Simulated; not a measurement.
# Timings for C6H15Ga: BLYP, CCSD(T) and more

C6H15Ga (SMILES C[CH](C)[GaH][CH](C)C) has 22 atoms, and is taken here as neutral and with spin multiplicity 1. A run at the CCSD(T)/def2-TZVPP level (444 basis functions) finished in 60 s, on one NVIDIA H100 GPU and 5 threads of an AMD EPYC 7R13 (Zen 3).

Neighbour distances: Ga–C 1.99 Å, C–C 1.52 to 1.53 Å, Ga–H 1.59 Å, C–H 1.09 to 1.10 Å. Single points, run with an electronic-structure code. Each run used one NVIDIA H100 GPU and 5 threads of an AMD EPYC 7R13 (Zen 3).

| Method | Basis | Energy (hartree) | Correlation energy (hartree) | HOMO–LUMO gap (eV) | Dipole (D) | Wall time | Notes |
| --- | --- | --- | --- | --- | --- | --- | --- |
| BLYP-D4 | def2-TZVPP (444 functions) | −2162.54582 | – | 3.56 | – | 6.5 s |  |
| revPBE-D4 | def2-TZVPP (444 functions) | −2162.43031 | – | 3.73 | – | 10 s |  |
| B97M-V | def2-TZVPP (444 functions) | −2162.23543 | – | 3.93 | – | 9.0 s |  |
| r²SCAN-D4 | def2-TZVPP (444 functions) | −2162.43535 | – | 4.07 | 0.76 | 12 s | also forces |
| HSE06-D4 | def2-TZVPP (444 functions) | −2162.04116 | – | 4.81 | – | 8.5 s |  |
| LC-ωPBE | def2-TZVPP (444 functions) | −2162.20560 | – | 10.28 | – | 4.5 s |  |
| PBE0-D4 | def2-TZVPP (444 functions) | −2162.05855 | – | 5.57 | – | 9.5 s |  |
| B2PLYP | def2-TZVPP (444 functions) | −2161.99270 | – | – | – | 11 s | 15 frozen orbitals |
| MP2 | def2-QZVPP (881 functions) | −2160.92197 | −1.61675 | – | – | 26 s | 15 frozen orbitals |
| RPA@PBE | def2-TZVPP (444 functions) | −2161.34585 | −2.17659 | – | – | 11 s | 15 frozen orbitals |
| CCSD(T) | def2-TZVPP (444 functions) | −2160.68065 | −1.42664 | – | – | 60 s | 15 frozen orbitals |

No ratio to BLYP-D4/def2-TZVPP is drawn for the higher levels, because of different settings or a GPU on a shared host.

The CCSD(T)/def2-TZVPP run was launched with `dft run in.yaml --threads 5 --pin off --events-out ev --progress --plain --max-ram 66560MiB --backend cuda --devices 0, --max-vram 37GiB`.

Times are wall-clock times, each measured once on a shared host, where other jobs can slow it. Other jobs may have used the GPU too. The program was a development build of December 2026, and later builds may differ in speed. Unless noted, its times include a search for a lower state from other starts. Results belong to these settings; their convergence is not shown here.
